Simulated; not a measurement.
# Timings for CH3GaN: BLYP, CCSD(T) and more

CH3GaN has 6 atoms, and is taken here with a charge of −1 and with spin multiplicity 1. A run at the CCSD(T)/def2-TZVPPD level (179 basis functions) finished in 24 s, on 4 threads of an Arm Neoverse V1, building on an earlier run.

Neighbour distances: Ga–C 2.04 Å, C–N 1.17 Å, Ga–H 1.61 Å. Single points, computed with an electronic-structure code. Settings: no search from other starts; started from an earlier run. Each one ran with 4 threads of an Arm Neoverse V1.

| Method | Basis | Energy (hartree) | Correlation energy (hartree) | HOMO–LUMO gap (eV) | Wall time | Notes |
| --- | --- | --- | --- | --- | --- | --- |
| BLYP-D4 | def2-TZVPD (155 functions) | −2019.64711 | – | 5.23 | 1.1 s |  |
| revPBE-D4 | def2-TZVPD (155 functions) | −2019.44122 | – | 5.25 | 0.95 s |  |
| r²SCAN-D4 | def2-TZVPD (155 functions) | −2019.53090 | – | 6.42 | 1.8 s |  |
| HF | def2-TZVPD (155 functions) | −2017.38262 | – | 10.99 | 0.65 s |  |
| BHLYP-D4 | def2-TZVPD (155 functions) | −2019.51683 | – | 8.38 | 1.5 s |  |
| CAM-B3LYP-D4 | def2-TZVPD (155 functions) | −2019.67674 | – | 8.71 | 1.6 s |  |
| PBE0-D4 | def2-TZVPD (155 functions) | −2019.22736 | – | 6.95 | 1.1 s |  |
| PBE-QIDH | def2-TZVPD (155 functions) | −2018.87330 | – | – | 2.1 s | 11 frozen orbitals |
| MP2 | def2-TZVPD (155 functions) | −2017.97764 | −0.59499 | – | 1.1 s | 11 frozen orbitals |
| RPA@PBE | def2-TZVPD (155 functions) | −2018.27607 | −0.94540 | – | 1.9 s | 11 frozen orbitals |
| CCSD(T) | def2-TZVPPD (179 functions) | −2018.02804 | −0.64504 | – | 24 s | 11 frozen orbitals |

No ratio to BLYP-D4/def2-TZVPD is drawn for the higher levels, because of different settings or a start from an earlier run.

The CCSD(T)/def2-TZVPPD run was launched with `dft run in.yaml --threads 4 --pin off --events-out ev --progress --plain --max-ram 3916MiB`.

Times are wall-clock times, each measured once on a shared host, where other jobs can slow it. The times of the program are those of a development build of December 2026. The results hold for the settings shown, and need not be converged.
